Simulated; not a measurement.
# Timings for GaSi2H4O: HF and r²SCAN

GaSi2H4O (SMILES [OH]1[SiH2][SiH][Ga]<-1) has 8 atoms, and is taken here as neutral and with spin multiplicity 2. A run at the r²SCAN-D4/def2-SVP level (102 basis functions) needed 3.6 s, on 2 threads of an Arm Neoverse V2.

Neighbour distances include: Ga–Si 2.68 Å, Ga–O 2.22 Å, Si–Si 2.29 Å, Si–O 1.79 Å. Single points, run with an electronic-structure code. Settings: unrestricted. Hardware for each run: 2 threads of an Arm Neoverse V2.

| Method | Basis | Energy (hartree) | Wall time | Notes |
| --- | --- | --- | --- | --- |
| r²SCAN-D4 | def2-SVP (102 functions) | −2580.87047 | 3.6 s | no search from other starts |
| HF | STO-3G (45 functions) | −2548.32731 | 4.8 s |  |

No cost ratio is given, since the runs differ in settings. ⟨S²⟩ of the unrestricted determinant reaches 1.86, against 0.75 for a pure spin state.

The r²SCAN-D4/def2-SVP run was launched with `dft run input.yaml --threads 2 --pin off --max-ram 4350MiB --events-out events.jsonl --progress --plain --runs-dir runs`.

Each time is the wall time of a single run on a shared host, where other jobs can slow it. The program was a development build of December 2026, and later builds may differ in speed. Unless noted, its times include a search for a lower state from other starts. The results hold for the settings shown, and need not be converged.
